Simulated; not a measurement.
# CH3CuS at 7 levels of theory: results, times and hardware

CH3CuS (SMILES C[S][Cu]) has 6 atoms, and is taken here as neutral and with spin multiplicity 1. A run at the CCSD(T)/cc-pVDZ level (90 basis functions) needed 45 s, on 1 thread of an Arm Neoverse V2.

Neighbour distances: Cu–S 2.12 Å, C–S 1.82 Å, C–H 1.09 Å. Single points, computed with an electronic-structure code. Each one ran with 1 thread of an Arm Neoverse V2.

| Method | Basis | Energy (hartree) | Correlation energy (hartree) | HOMO–LUMO gap (eV) | Wall time | Notes |
| --- | --- | --- | --- | --- | --- | --- |
| SVWN5 | cc-pVDZ (90 functions) | −2074.17542 | – | 1.37 | 8.1 s |  |
| revPBE | cc-pVDZ (90 functions) | −2078.49648 | – | 1.46 | 11 s |  |
| r²SCAN | cc-pVDZ (90 functions) | −2078.60965 | – | 1.80 | 22 s |  |
| HF | cc-pVDZ (90 functions) | −2076.13065 | – | 8.12 | 6.3 s |  |
| B3LYP | 6-31G* (76 functions) | −2078.33692 | – | 2.78 | 9.6 s |  |
| MP2 | cc-pVDZ (90 functions) | −2077.09503 | −0.96438 | – | 7.2 s | 11 frozen orbitals |
| CCSD(T) | cc-pVDZ (90 functions) | −2077.04076 | −0.91011 | – | 45 s | 11 frozen orbitals |

No ratio to SVWN5/cc-pVDZ is drawn for the higher levels, because of different settings or searches for a lower state. MP2/cc-pVDZ gives 106 % of the correlation energy of CCSD(T)/cc-pVDZ.

The CCSD(T)/cc-pVDZ run was launched with `dft run molecule.yaml --threads 1 --pin off --max-ram 2610MiB --events-out events.jsonl --progress --plain --runs-dir runs`.

Each time is the wall time of a single run on a shared host, where other jobs can slow it. The program was a development build of December 2026, and later builds may differ in speed. Unless noted, its times include a search for a lower state from other starts. The results hold for the settings shown, and need not be converged.
